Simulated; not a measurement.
# The cost of calculations on C4H7NS

C4H7NS (SMILES CC=CC(N)=S) has 13 atoms, and is taken here as neutral and with spin multiplicity 1. A run at the CCSD(T)/def2-SVP level (123 basis functions) needed 20 s, on 2 threads of an Intel Xeon at 2.7 GHz.

Neighbour distances include: C–S 1.66 Å, C–N 1.35 Å, C–C 1.35 to 1.49 Å, N–H 1.01 Å. Single points, computed with an electronic-structure code. Each one ran with 2 threads of an Intel Xeon at 2.7 GHz.

| Method | Basis | Energy (hartree) | Correlation energy (hartree) | Wall time | Notes |
| --- | --- | --- | --- | --- | --- |
| MP2 | def2-TZVPP (295 functions) | −608.63423 | −1.03617 | 14 s | 10 frozen orbitals |
| CCSD(T) | def2-SVP (123 functions) | −608.15193 | −0.92654 | 20 s | 10 frozen orbitals |

No cost ratio is given, since the runs differ in settings.

Another geometry was used too. Neighbour distances include: C–S 1.65 Å, C–N 1.35 Å, C–C 1.33 to 1.49 Å, N–H 1.01 Å. Single point, run with an electronic-structure code. Settings: def2-SVP (123 functions); no search from other starts. r²SCAN-D4 took 2.4 s on 2 threads of an Intel Xeon at 2.7 GHz. Result: energy −609.13612 hartree.

The CCSD(T)/def2-SVP run was launched with `dft run input.yaml --threads 2 --pin off --max-ram 4350MiB --events-out events.jsonl --progress --plain --runs-dir runs`.

Each time is the wall time of a single run on a host shared with other jobs, which makes it rough. The program was a development build of December 2026, and later builds may differ in speed. Unless noted, its times include a search for a lower state from other starts. The results hold for the settings shown, and need not be converged.
